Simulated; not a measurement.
# Timings for TaSi7O16: PBE, HSE06 and more

The system is a supercell of composition TaSi7O16 with a charge of −1 per cell. A run at the HSE06 level (24 atoms, 1×1×1 shifted k mesh) needed 6.2 s, on 8 threads of an AMD EPYC 9R45 (Zen 5), building on an earlier run. Every run below took under ten seconds.

Cell: 24 atoms, edges of 8.726, 8.726 and 7.186 Å, angles of 65.7°, 65.7° and 48.6°, 15.27 Å³ per atom. Single points with forces, computed with an electronic-structure code. Settings: a 1×1×1 shifted k mesh; no spin polarisation. Each run used 8 threads of an AMD EPYC 9R45 (Zen 5).

| Method | Basis | Gap (eV) | Largest force (eV/Å) | Wall time | Notes |
| --- | --- | --- | --- | --- | --- |
| PBE | PAW (an earlier set), 550 eV | 1.71 | 0.027 | 1.4 s |  |
| r²SCAN | PAW (an earlier set), 500 eV | 2.09 | 0.487 | 1.8 s |  |
| HSE06 | PAW (an earlier set), 420 eV | 2.78 | 0.609 | 6.2 s | started from an earlier run; also populations and analysis of states |

No ratio to PBE is drawn for r²SCAN or HSE06, since the runs differ in settings.

The HSE06 run was launched with `dft run input.yaml --threads 8 --pin off --max-ram 18841MiB --backend cpu --events-out ev --progress --plain --runs-dir out`.

Times are wall-clock times, each measured once on a shared host, where other jobs can slow it. The times of the program are those of a development build of December 2026. Gaps lie between the cell's highest filled and lowest empty level on the k mesh. The 1×1×1 mesh is coarse, and a denser one would cost more. The results hold for the settings shown, and need not be converged.
